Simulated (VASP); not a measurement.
# NaBeS: results and run times by method

The system is a crystal of composition NaBeS. A run at the r²SCAN level (6 atoms, 10×10×4 k mesh) finished in 14 min in VASP, with 1 MPI rank on an Intel Xeon.

Cell: 6 atoms, space group P6_3/mmc, edges of 3.886, 3.886 and 9.102 Å, angles of 90°, 90° and 120°, 19.83 Å³ per atom. Single point with forces and stress, computed with VASP 6.6.1. Settings: plane waves to 600 eV with PAW (Be, Na_pv, S); a 10×10×4 k mesh; no spin polarisation. PBE took 82 s with 1 MPI rank on an AMD EPYC (Zen 5). Result: no gap, pressure −5.6 GPa.

Another cell: 6 atoms, space group P6_3/mmc, edges of 3.871, 3.871 and 9.068 Å, angles of 90°, 90° and 120°, 19.61 Å³ per atom. Single point with forces and stress, run with VASP 6.6.1. Settings: plane waves to 660 eV with PAW (Be, Na_pv, S); a 10×10×4 k mesh; no spin polarisation. r²SCAN took 14 min with 1 MPI rank on an Intel Xeon. Result: no gap, pressure −6.9 GPa.

The time of r²SCAN includes a first step with PBE, which took 3.6 min.

Each step of the r²SCAN run was launched with `mpirun -np 1 vasp_std > vasp.out`.

Times are wall-clock times, each measured once on a shared host, where other jobs can slow it. The results hold for the settings shown, and need not be converged.
